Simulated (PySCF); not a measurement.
# What CAM-B3LYP and PBE0 cost for H2SO2Cl2

H2SO2Cl2 (SMILES Cl.Cl.O=S=O) has 7 atoms, and is taken here as neutral and with spin multiplicity 1. An NMR calculation at the PBE0/pcSseg-2 level (229 basis functions) needed 33 s in PySCF, on 1 thread of an Arm Neoverse V1.

Neighbour distances: S–O 1.46 to 1.47 Å, Cl–H 1.31 Å. No bond of normal length joins HCl, HCl and SO2, which come within 1.88 Å. TDDFT calculation with polarisability, run with PySCF 2.14.0 (with in-house routines). Settings: def2-SVPD (143 functions); density fitting. CAM-B3LYP (6 singlets and 2 triplets) took 17 s on 1 thread of an Arm Neoverse V1. Result: lowest singlet excitation 3.97 eV, HOMO–LUMO gap 8.08 eV.

The geometry is the same as above. NMR calculation with field gradients, run with PySCF 2.14.0 (with in-house routines). Settings: pcSseg-2 (229 functions); density fitting. PBE0 took 33 s on 1 thread of an Arm Neoverse V1. Result: mean H shielding 25.96 ppm, HOMO–LUMO gap 5.63 eV.

Each time is the wall time of a single run on a host shared with other jobs, which makes it rough. Results belong to these settings; their convergence is not shown here.
